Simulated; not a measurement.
# CH6FNOSi2: results and run times by method

CH6FNOSi2 (SMILES O=C[SiH2]N[SiH2]F) has 12 atoms, and is taken here as neutral and with spin multiplicity 1. A run at the CCSD(T)/def2-SVP level (122 basis functions) needed 42 s, on 2 threads of an AMD EPYC (Zen 3).

Neighbour distances include: Si–F 1.66 Å, Si–N 1.73 to 1.77 Å, Si–C 1.93 Å, C–O 1.23 Å. Single points, computed with an electronic-structure code. Hardware for each run: 2 threads of an AMD EPYC (Zen 3).

| Method | Basis | Energy (hartree) | Correlation energy (hartree) | Wall time | Notes |
| --- | --- | --- | --- | --- | --- |
| MP2 | def2-TZVPP (292 functions) | −849.30986 | −1.09193 | 25 s | 14 frozen orbitals |
| CCSD(T) | def2-SVP (122 functions) | −848.60426 | −0.93212 | 42 s | 14 frozen orbitals |

No ratio is drawn from the two times, since the runs differ in settings.

Another geometry was used too. Neighbour distances include: Si–F 1.63 Å, Si–N 1.70 to 1.75 Å, Si–C 1.91 Å, C–O 1.21 Å. Single point, run with an electronic-structure code. Settings: def2-SVP (122 functions); no search from other starts. r²SCAN-D4 took 5.4 s on 2 threads of an AMD EPYC (Zen 3). Result: energy −850.02169 hartree, HOMO–LUMO gap 3.53 eV.

The CCSD(T)/def2-SVP run was launched with `dft run input.yaml --threads 2 --pin off --max-ram 5220MiB --events-out events.jsonl --progress --plain --runs-dir runs`.

Times are wall-clock times, each measured once on a shared host, where other jobs can slow it. The program was a development build of December 2026, and later builds may differ in speed. Unless noted, its times include a search for a lower state from other starts. The results hold for the settings shown, and need not be converged.
